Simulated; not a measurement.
# How long does r²SCAN take for GaSnHOCl2?

GaSnHOCl2 has 6 atoms, and is taken here as neutral and with spin multiplicity 1. A run at the r²SCAN-D4/def2-SVP level (113 basis functions) needed 1.3 s, on 2 threads of an Intel Xeon 6975P-C (Granite Rapids). Every run below took under ten seconds.

Neighbour distances include: Sn–Cl 2.38 Å, Sn–O 2.01 Å, Ga–Cl 2.72 Å, Ga–O 1.83 Å. Single points, computed with an electronic-structure code. Each one ran with 2 threads of an Intel Xeon 6975P-C (Granite Rapids).

| Method | Basis | Energy (hartree) | HOMO–LUMO gap (eV) | Wall time | Notes |
| --- | --- | --- | --- | --- | --- |
| r²SCAN-D4 | def2-SVP (113 functions) | −3134.87829 | 2.88 | 1.3 s | no search from other starts; core potential |
| HF | STO-3G (69 functions) | −8847.78036 | – | 3.3 s |  |

No ratio is drawn from the two times, since the runs differ in settings.

The r²SCAN-D4/def2-SVP run was launched with `dft run input.yaml --threads 2 --pin off --max-ram 4350MiB --events-out events.jsonl --progress --plain --runs-dir runs`.

Times are wall-clock times, each measured once on a host shared with other jobs, which makes it rough. The times of the program are those of a development build of December 2026. Unless noted, its times include a search for a lower state from other starts. Results belong to these settings; their convergence is not shown here.
